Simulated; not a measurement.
# GeSbH3F2 at 2 levels of theory: results, times and hardware

GeSbH3F2 (SMILES [F][GeH]([F])[SbH2]) has 7 atoms, and is taken here as neutral and with spin multiplicity 3, which need not be its ground state. A run at the PBE0/def2-TZVPD level (217 basis functions) finished in 36 s, on 1 thread of an Intel Xeon Platinum 8259CL (Cascade Lake). Every run below took under a minute.

Neighbour distances: Ge–Sb 2.61 Å, Ge–F 1.74 Å, Sb–H 1.72 Å, Ge–H 1.54 Å. Single point, computed with an electronic-structure code. Settings: def2-TZVPD (217 functions); unrestricted; core potential. PBE0 took 36 s on 1 thread of an Intel Xeon Platinum 8259CL (Cascade Lake). Result: energy −2518.30747 hartree.

Another geometry was used too. Neighbour distances: Ge–Sb 2.61 Å, Ge–F 1.79 Å, Sb–H 1.70 Å, Ge–H 1.55 Å. Single point, run with an electronic-structure code. Settings: def2-SVP (101 functions); unrestricted; no search from other starts; core potential. r²SCAN-D4 took 6.0 s on 1 thread of an Intel Xeon Platinum 8259CL (Cascade Lake). Result: energy −2518.23574 hartree.

The PBE0/def2-TZVPD run was launched with `dft run input.yaml --threads 1 --pin off --max-ram 2610MiB --events-out events.jsonl --progress --plain --runs-dir runs`.

Times are wall-clock times, each measured once on a host shared with other jobs, which makes it rough. The program was a development build of December 2026, and later builds may differ in speed. Unless noted, its times include a search for a lower state from other starts. Results belong to these settings; their convergence is not shown here.
